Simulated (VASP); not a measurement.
# Hf3SnS4 at 2 levels of theory: results, times and hardware

The system is a crystal of composition Hf3SnS4. A run at the r²SCAN level (8 atoms, 10×10×2 k mesh) took 12 min in VASP, with 4 MPI ranks on an AMD EPYC 7R13 (Zen 3).

Cell: 8 atoms, space group P3m1, edges of 3.611, 3.611 and 17.495 Å, angles of 90°, 90° and 120°, 24.70 Å³ per atom. Single points with forces and stress, run with VASP 6.6.1. Settings: plane waves to 520 eV with PAW (Hf_pv, S, Sn_d); a 10×10×2 k mesh; no spin polarisation.
- PBE (also bands on a path): 8.4 min with 1 MPI rank on an Intel Xeon 6975P-C (Granite Rapids); no gap, pressure 0.0 GPa, largest force 0.005 eV/Å
- r²SCAN: 12 min with 4 MPI ranks on an AMD EPYC 7R13 (Zen 3); no gap, pressure −1.4 GPa, largest force 0.207 eV/Å

No cost ratio is given, since the runs differ in hardware and settings.

The r²SCAN run was launched with `mpirun -np 4 vasp_std > vasp.out`.

Each time is the wall time of a single run on a shared host, where other jobs can slow it. The results hold for the settings shown, and need not be converged.
